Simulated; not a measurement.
# MoB6: results and run times by method

MoB6 has 7 atoms, and is taken here with a charge of +1 and with spin multiplicity 2. A run at the CCSD(T)/def2-SVP level (115 basis functions) finished in 50 s, on 4 threads of an Arm Neoverse V2, building on an earlier run. Every run below took under a minute.

Neighbour distances: Mo–B 2.09 to 2.23 Å, B–B 1.57 to 2.02 Å. Single points, run with an electronic-structure code. Settings: unrestricted; no search from other starts; core potential; started from an earlier run. Hardware for each run: 4 threads of an Arm Neoverse V2.

| Method | Basis | Energy (hartree) | Correlation energy (hartree) | Wall time | Notes |
| --- | --- | --- | --- | --- | --- |
| PBE-D4 | def2-TZVP (226 functions) | −216.64528 | – | 6.0 s | also forces |
| r²SCAN-D4 | def2-TZVP (226 functions) | −216.77276 | – | 31 s |  |
| B3LYP-D4 | def2-TZVP (226 functions) | −216.85008 | – | 11 s |  |
| HSE06-D4 | def2-TZVP (226 functions) | −216.59659 | – | 19 s |  |
| PBE0-D4 | def2-TZVP (226 functions) | −216.60704 | – | 21 s |  |
| CCSD(T) | def2-SVP (115 functions) | −215.80323 | −0.89960 | 50 s | 6 frozen orbitals |

No ratio to PBE-D4/def2-TZVP is drawn for the higher levels, since the runs differ in settings. ⟨S²⟩ of the unrestricted determinant reaches 1.45, against 0.75 for a pure spin state. The T1 diagnostic reaches 0.068, so coupled cluster is less dependable here than usual.

The CCSD(T)/def2-SVP run was launched with `dft run in.yaml --threads 4 --pin off --events-out ev --progress --plain --max-ram 4787MiB`.

Times are wall-clock times, each measured once on a host shared with other jobs, which makes it rough. The program was a development build of December 2026, and later builds may differ in speed. The results hold for the settings shown, and need not be converged.
